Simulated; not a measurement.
# The cost of calculations on AgSi64

The system is a supercell of composition AgSi64 with a charge of +2 per cell. A run at the HSE06 level (65 atoms, 1×1×1 shifted k mesh) finished in 23 s, on one NVIDIA GB200 GPU and 8 threads of an Arm Neoverse V2. Every run below took under a minute.

Cell: 65 atoms, edges of 10.866 Å, angles of 90°, 19.74 Å³ per atom. Single point with forces, populations and analysis of states, run with an electronic-structure code. Settings: plane waves to 420 eV with PAW; a 1×1×1 shifted k mesh; spin-polarised; symmetry off. HSE06 took 23 s on one NVIDIA GB200 GPU and 8 threads of an Arm Neoverse V2. Result: largest force 0.098 eV/Å.

At one k point in this cell, the results of HSE06 may be off.

Starting cell: 65 atoms, edges of 10.866 Å, angles of 90°, 19.74 Å³ per atom. Its atoms' positions may differ from those above. Relaxation of the atoms, run with an electronic-structure code. Further output: populations. Settings: plane waves to 420 eV with PAW; a 1×1×1 shifted k mesh; spin-polarised; symmetry off. PBEsol took 5.5 s on one NVIDIA GB200 GPU and 8 threads of an Arm Neoverse V2. Result: gap 0.03 eV, net moment 0.63 μB.

The HSE06 run was launched with `dft run in.yaml --threads 8 --pin off --max-ram 118750MiB --runs-dir r --events-out ev --progress --plain --backend cuda --devices 0, --max-vram 170GiB`.

Times are wall-clock times, each measured once on a shared host, where other jobs can slow it. Other jobs may have used the GPU too. The times of the program are those of a development build of December 2026. With spin, its times can include a search for a lower state. Gaps lie between the cell's highest filled and lowest empty level on the k mesh. Results belong to these settings; their convergence is not shown here.
